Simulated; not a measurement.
# How long does r²SCAN take for GaGeSiHO?

GaGeSiHO (SMILES [Ga][O]1[SiH][Ge]<-1) has 5 atoms, and is taken here as neutral and with spin multiplicity 3, which need not be its ground state. A run at the r²SCAN-D4/def2-SVP level (101 basis functions) needed 3.9 s, on 1 thread of an Intel Xeon 6975P-C (Granite Rapids). Every run below took under a minute.

Neighbour distances include: Ge–Si 2.36 Å, Ge–O 2.28 Å, Ga–O 1.80 Å, Si–O 1.69 Å. Single points, run with an electronic-structure code. Settings: unrestricted. Hardware for each run: 1 thread of an Intel Xeon 6975P-C (Granite Rapids).
- r²SCAN-D4 (def2-SVP, 101 functions; no search from other starts): 3.9 s; energy −4366.43077 hartree
- HF (STO-3G, 51 functions): 23 s; energy −4312.68503 hartree

No ratio is drawn from the two times, since the runs differ in settings. ⟨S²⟩ of the unrestricted determinant reaches 3.27, against 2.00 for a pure spin state.

The r²SCAN-D4/def2-SVP run was launched with `dft run input.yaml --threads 1 --pin off --max-ram 2610MiB --events-out events.jsonl --progress --plain --runs-dir runs`.

Each time is the wall time of a single run on a shared host, where other jobs can slow it. The program was a development build of December 2026, and later builds may differ in speed. Unless noted, its times include a search for a lower state from other starts. Results belong to these settings; their convergence is not shown here.
